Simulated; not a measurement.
# Timings for CH3OSb: RPBE and r²SCAN

CH3OSb (SMILES [CH2]1[O][SbH]1) has 6 atoms, and is taken here as neutral and with spin multiplicity 3, which need not be its ground state. A run at the r²SCAN-D4/def2-SVP level (69 basis functions) needed 1.8 s, on 2 threads of an Intel Xeon at 2.7 GHz.

Neighbour distances include: Sb–O 2.04 Å, C–Sb 2.14 Å, C–O 1.37 Å, Sb–H 1.72 Å. Single point, computed with an electronic-structure code. Settings: ANO-RCC-VTZP (170 functions); unrestricted. RPBE took 14 s on 2 threads of an Arm Neoverse V1. Result: energy −6595.81539 hartree.

Another geometry was used too. Neighbour distances include: Sb–O 2.00 Å, C–Sb 2.12 Å, C–O 1.38 Å, Sb–H 1.73 Å. Single point, computed with an electronic-structure code. Settings: def2-SVP (69 functions); unrestricted; no search from other starts; core potential. r²SCAN-D4 took 1.8 s on 2 threads of an Intel Xeon at 2.7 GHz. Result: energy −355.15714 hartree.

The r²SCAN-D4/def2-SVP run was launched with `dft run input.yaml --threads 2 --pin off --max-ram 4350MiB --events-out events.jsonl --progress --plain --runs-dir runs`.

Times are wall-clock times, each measured once on a shared host, where other jobs can slow it. The program was a development build of December 2026, and later builds may differ in speed. Unless noted, its times include a search for a lower state from other starts. The results hold for the settings shown, and need not be converged.
